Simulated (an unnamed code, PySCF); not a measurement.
How long does CCSD(T) take for C4H7NO2Si?

C4H7NO2Si (SMILES N#C[SiH]1OCCCO1) has 15 atoms, and is taken here as neutral and with spin multiplicity 1. A run at the CCSD(T)/def2-SVP level (151 basis functions) took 47 s in the unnamed code, on 4 threads of an Arm Neoverse V1.

Neighbour distances include: Si–O 1.67 Å, Si–C 1.87 Å, C–O 1.43 Å, C–N 1.17 Å. Single points, computed with the unnamed code. Each run used 4 threads of an Arm Neoverse V1.

Method   Basis                       Energy (hartree)  Correlation energy (hartree)  Wall time  Notes
MP2      def2-TZVPP (357 functions)  −650.31800        −1.42172                      17 s       12 frozen orbitals
CCSD(T)  def2-SVP (151 functions)    −649.60003        −1.23875                      47 s       12 frozen orbitals

No ratio is drawn from the two times, since the runs differ in settings.

Another geometry was used too. Neighbour distances include: Si–O 1.63 Å, Si–C 1.86 Å, C–O 1.40 to 1.41 Å, C–N 1.14 Å. NMR calculation with field gradients, computed with PySCF 2.14.0 (with in-house routines). Settings: pcSseg-1 (178 functions); density fitting; PBE0. Result: mean C shielding 112.9 ppm, mean H shielding 27.95 ppm, HOMO–LUMO gap 8.08 eV.

Another geometry was used too. Neighbour distances include: Si–O 1.63 Å, Si–C 1.87 Å, C–O 1.41 Å, C–N 1.14 Å. Single point, computed with the unnamed code. Settings: def2-SVP (151 functions); no search from other starts. r²SCAN-D4 took 2.2 s on 4 threads of an Arm Neoverse V1. Result: energy −650.79195 hartree.

The CCSD(T)/def2-SVP run was launched with:
    dft run input.yaml --threads 4 --pin off --max-ram 7830MiB --events-out events.jsonl --progress --plain --runs-dir runs

Each time is the wall time of a single run on a shared host, where other jobs can slow it. The times of the unnamed code are those of a development build of December 2026. Unless noted, its times include a search for a lower state from other starts. Results belong to these settings; their convergence is not shown here.
